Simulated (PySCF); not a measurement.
# What KT2 and PBE0 cost for C6H11PSe

C6H11PSe (SMILES CCC1=CC[PH](=[Se])C1) has 19 atoms, and is taken here as neutral and with spin multiplicity 1. An NMR calculation at the PBE0/pcSseg-1 level (222 basis functions) finished in 42 s in PySCF, on 1 thread of an Arm Neoverse V1.

Neighbour distances include: P–Se 2.09 Å, C–P 1.84 to 1.85 Å, C–C 1.35 to 1.53 Å, P–H 1.43 Å. NMR calculations, computed with PySCF 2.14.0 (with in-house routines). Settings: pcSseg-1 (222 functions); density fitting. Each run used 1 thread of an Arm Neoverse V1.
- KT2: 59 s; mean C shielding 116.5 ppm, mean H shielding 28.43 ppm, HOMO–LUMO gap 3.82 eV
- PBE0 (continuum solvent, chloroform): 42 s; mean C shielding 115.7 ppm, mean H shielding 28.46 ppm, HOMO–LUMO gap 6.29 eV

No ratio is drawn from the two times, since the runs differ in settings.

Times are wall-clock times, each measured once on a shared host, where other jobs can slow it. Results belong to these settings; their convergence is not shown here.
